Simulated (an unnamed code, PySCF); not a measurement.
# How long does ωB97M-V take for InHCl3F?

InHCl3F has 6 atoms, and is taken here as neutral and with spin multiplicity 1. A run at the ωB97M-V/def2-TZVPP level (221 basis functions) took 47 s in PySCF, on 2 threads of an Intel Xeon 6975P-C (Granite Rapids).

Neighbour distances at the start: In–Cl 2.33 to 2.42 Å, F–H 0.93 Å. No bond of normal length joins InCl3 and HF, which come within 2.57 Å. Geometry optimisation, run with the unnamed code. Settings: def2-SVP (99 functions); core potential; B3LYP. Result: energy −1670.92936 hartree, dipole 1.48 D.

Another geometry was used too. Neighbour distances: In–Cl 2.29 to 2.36 Å, F–H 0.97 Å. No bond of normal length joins InCl3 and HF, which come within 2.04 Å. Single point, computed with PySCF 2.14.0. Settings: def2-TZVPP (221 functions); density fitting; core potential. ωB97M-V took 47 s on 2 threads of an Intel Xeon 6975P-C (Granite Rapids). Result: energy −1671.29326 hartree, HOMO–LUMO gap 10.81 eV, dipole 0.89 D.

The ωB97M-V/def2-TZVPP run was launched with `python input.py`.

Each time is the wall time of a single run on a shared host, where other jobs can slow it. The unnamed code was a development build of December 2026. Results belong to these settings; their convergence is not shown here.
